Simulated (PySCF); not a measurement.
# C5H8OS2: results and run times by method

C5H8OS2 (SMILES O=CC1CSCSC1) has 16 atoms, and is taken here as neutral and with spin multiplicity 1. A run at the PBE0/def2-TZVP level (308 basis functions) finished in 61 s in PySCF, on 1 thread of an Intel Xeon at 2.7 GHz. Every run below took under five minutes.

Neighbour distances: C–S 1.81 Å, C–O 1.20 Å, C–C 1.51 to 1.53 Å, C–H 1.10 to 1.12 Å. Single points, computed with PySCF 2.14.0 (with in-house routines). Settings: density fitting. Each run used 1 thread of an Intel Xeon at 2.7 GHz.
- HF (6-311G**, 208 functions): 9.6 s; energy −1063.97674 hartree, HOMO–LUMO gap 12.50 eV, dipole 3.19 D
- PBE0 (def2-TZVP, 308 functions; continuum solvent, chloroform): 61 s; energy −1066.48742 hartree, HOMO–LUMO gap 5.41 eV, dipole 3.61 D

No cost ratio is given, since the runs differ in settings.

Each time is the wall time of a single run on a host shared with other jobs, which makes it rough. The results hold for the settings shown, and need not be converged.
